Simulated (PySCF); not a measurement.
# C4H5GeO2S: results and run times by method

C4H5GeO2S (SMILES [S-]c1ccc([O][GeH3])o1) has 13 atoms, and is taken here with a charge of −1 and with spin multiplicity 1. A TDDFT calculation at the PBE0/def2-SVPD level (231 basis functions) needed 44 s in PySCF, on 1 thread of an Arm Neoverse V2.

Neighbour distances include: Ge–O 1.77 Å, C–S 1.68 Å, C–O 1.36 to 1.39 Å, C–C 1.35 to 1.42 Å. TDDFT calculations with polarisability, computed with PySCF 2.14.0 (with in-house routines). Settings: density fitting. Each one ran with 1 thread of an Arm Neoverse V2.
- KT2 (pcSseg-0, 102 functions; 6 singlets): 15 s; lowest singlet excitation 1.82 eV, HOMO–LUMO gap 1.81 eV
- PBE0 (def2-SVPD, 231 functions; 6 singlets and 2 triplets): 44 s; lowest singlet excitation 2.40 eV, HOMO–LUMO gap 3.11 eV

No ratio is drawn from the two times, since the runs differ in settings.

Times are wall-clock times, each measured once on a host shared with other jobs, which makes it rough. Results belong to these settings; their convergence is not shown here.
